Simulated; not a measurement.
# How long does r²SCAN take for BSiNH4F3?

BSiNH4F3 (SMILES [NH3+]B(F)[SiH](F)F) has 10 atoms, and is taken here with a charge of +1 and with spin multiplicity 1. A run at the r²SCAN-D4/def2-SVP level (108 basis functions) needed 1.8 s, on 2 threads of an Intel Xeon Platinum 8375C (Ice Lake). Every run below took under ten seconds.

Neighbour distances include: Si–F 1.60 Å, B–Si 2.03 Å, B–F 1.28 Å, B–N 1.56 Å. Single points, computed with an electronic-structure code. Each run used 2 threads of an Intel Xeon Platinum 8375C (Ice Lake).
- r²SCAN-D4 (def2-SVP, 108 functions; no search from other starts): 1.8 s; energy −670.36091 hartree, HOMO–LUMO gap 4.99 eV
- HF (STO-3G, 38 functions): 0.28 s; energy −660.10556 hartree

No ratio is drawn from the two times, since the runs differ in settings.

The r²SCAN-D4/def2-SVP run was launched with `dft run input.yaml --threads 2 --pin off --max-ram 4350MiB --events-out events.jsonl --progress --plain --runs-dir runs`.

Each time is the wall time of a single run on a host shared with other jobs, which makes it rough. The program was a development build of December 2026, and later builds may differ in speed. Unless noted, its times include a search for a lower state from other starts. Results belong to these settings; their convergence is not shown here.
